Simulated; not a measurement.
# Cu2O: results and run times by method

Cu2O has 3 atoms, and is taken here with a charge of −1 and with spin multiplicity 2. A run at the PBE0-D4/def2-TZVPD level (136 basis functions) finished in 3.7 s, on 4 threads of an Arm Neoverse V2, building on an earlier run. Every run below took under ten seconds.

Neighbour distances: Cu–O 1.74 Å. Single points, run with an electronic-structure code. Settings: def2-TZVPD (136 functions); unrestricted; no search from other starts; started from an earlier run. Hardware for each run: 4 threads of an Arm Neoverse V2.

| Method | Energy (hartree) | Wall time | Notes |
| --- | --- | --- | --- |
| PBE-D4 | −3355.77230 | 2.1 s | also forces |
| B97M-V | −3355.61811 | 7.5 s |  |
| r²SCAN-D4 | −3356.25964 | 4.9 s |  |
| HF | −3352.71243 | 6.5 s |  |
| PBE0-D4 | −3355.73206 | 3.7 s |  |

No ratio to PBE-D4 is drawn for B97M-V, r²SCAN-D4 or PBE0-D4, since the runs differ in settings. The highest filled level lies above zero in at least one run, where the extra charge is then held only by the finite basis. ⟨S²⟩ of the unrestricted determinant reaches 1.77, against 0.75 for a pure spin state.

The PBE0-D4 run was launched with `dft run in.yaml --threads 4 --pin off --events-out ev --progress --plain --max-ram 3916MiB`.

Each time is the wall time of a single run on a host shared with other jobs, which makes it rough. The times of the program are those of a development build of December 2026. Results belong to these settings; their convergence is not shown here.
